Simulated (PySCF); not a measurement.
# What KT2 and PBE0 cost for C5H12BNO

C5H12BNO (SMILES C=C(C)B(O)N(C)C) has 20 atoms, and is taken here as neutral and with spin multiplicity 1. A TDDFT calculation at the PBE0/def2-SVPD level (259 basis functions) took 68 s in PySCF, on 1 thread of an Arm Neoverse V1.

Neighbour distances include: B–O 1.37 Å, C–N 1.44 to 1.45 Å, C–C 1.33 to 1.51 Å, B–N 1.40 Å. TDDFT calculations with polarisability, computed with PySCF 2.14.0 (with in-house routines). Settings: density fitting. Each one ran with 1 thread of an Arm Neoverse V1.
- KT2 (6-31++G**, 216 functions; 1 singlet and 5 triplets): 59 s; lowest singlet excitation 4.75 eV, HOMO–LUMO gap 4.74 eV
- PBE0 (def2-SVPD, 259 functions; 6 singlets and 2 triplets): 68 s; lowest singlet excitation 5.84 eV, HOMO–LUMO gap 6.94 eV

No cost ratio is given, since the runs differ in settings.

Times are wall-clock times, each measured once on a shared host, where other jobs can slow it. Results belong to these settings; their convergence is not shown here.
